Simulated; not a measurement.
# The cost of calculations on C2H7BSSi

C2H7BSSi (SMILES B[Si]1(C)CS1) has 12 atoms, and is taken here as neutral and with spin multiplicity 1. A geometry optimisation at the PBE0-D4/STO-3G level (40 basis functions) needed 14 s, on 1 thread of an AMD EPYC 9R45 (Zen 5). Every run below took under a minute.

Neighbour distances at the start include: Si–S 2.22 Å, C–S 1.75 Å, Si–C 1.78 to 1.84 Å, B–Si 1.88 Å. Geometry optimisations, run with an electronic-structure code.
- PBE-D4 (def2-SVP, 113 functions): 32 s on 4 threads of an Arm Neoverse V1; energy −792.19463 hartree, dipole 3.19 D
- PBE0-D4 (STO-3G, 40 functions; no search from other starts): 14 s on 1 thread of an AMD EPYC 9R45 (Zen 5); energy −783.56538 hartree, dipole 1.17 D

No cost ratio is given, since the runs differ in hardware and settings.

The PBE0-D4/STO-3G run was launched with `dft run input.yaml --threads 1 --pin off --max-ram 2048MiB --backend cpu --events-out ev --progress --plain --runs-dir out`.

Times are wall-clock times, each measured once on a host shared with other jobs, which makes it rough. The program was a development build of December 2026, and later builds may differ in speed. Unless noted, its times include a search for a lower state from other starts. Results belong to these settings; their convergence is not shown here.
